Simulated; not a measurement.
HfOCl: results and run times by method

HfOCl has 3 atoms, and is taken here with a charge of +1 and with spin multiplicity 7, which need not be its ground state. A run at the CCSDT(Q)/def2-SVP level (64 basis functions) needed 3.6 min, on one NVIDIA H100 GPU and 2 threads of an AMD EPYC 7R13 (Zen 3).

Neighbour distances: Hf–Cl 2.35 Å, Hf–O 2.70 Å. Single points, run with an electronic-structure code. Settings: def2-SVP (64 functions); unrestricted; core potential.

Method    Energy (hartree)  Correlation energy (hartree)  Wall time  Hardware                                            Notes
PBE       −582.35120        –                             62 s       1 thread, AMD EPYC 7R13 (Zen 3)
revPBE    −582.55212        –                             75 s       1 thread, AMD EPYC 7R13 (Zen 3)
r²SCAN    −582.56706        –                             3.1 min    1 thread, AMD EPYC 7R13 (Zen 3)                     also forces
HF        −581.17975        –                             11 s       1 thread, AMD EPYC 7R13 (Zen 3)
B3LYP     −582.63463        –                             84 s       1 thread, AMD EPYC 7R13 (Zen 3)
PBE0      −582.36864        –                             38 s       1 thread, AMD EPYC 7R13 (Zen 3)                     also forces
ωB97M-V   −582.48240        –                             3.5 min    1 thread, AMD EPYC 7R13 (Zen 3)                     also forces
B2PLYP    −582.23093        –                             78 s       1 thread, AMD EPYC 7R13 (Zen 3)                     10 frozen orbitals
RPA@PBE   −581.63070        −0.50933                      97 s       1 thread, AMD EPYC 7R13 (Zen 3)                     10 frozen orbitals
CCSDT(Q)  −581.45795        −0.27820                      3.6 min    1 × NVIDIA H100 + 2 threads, AMD EPYC 7R13 (Zen 3)  10 frozen orbitals

No ratio to PBE is drawn for the higher levels, because of different hardware or settings or searches for a lower state.

The CCSDT(Q) run was launched with:
    dft run in.yaml --threads 2 --pin off --events-out ev --progress --plain --max-ram 24576MiB --backend cuda --devices 0, --max-vram 18GiB

Times are wall-clock times, each measured once on a shared host, where other jobs can slow it. Other jobs may have used the GPU too. The times of the program are those of a development build of December 2026. Unless noted, its times include a search for a lower state from other starts. The results hold for the settings shown, and need not be converged.
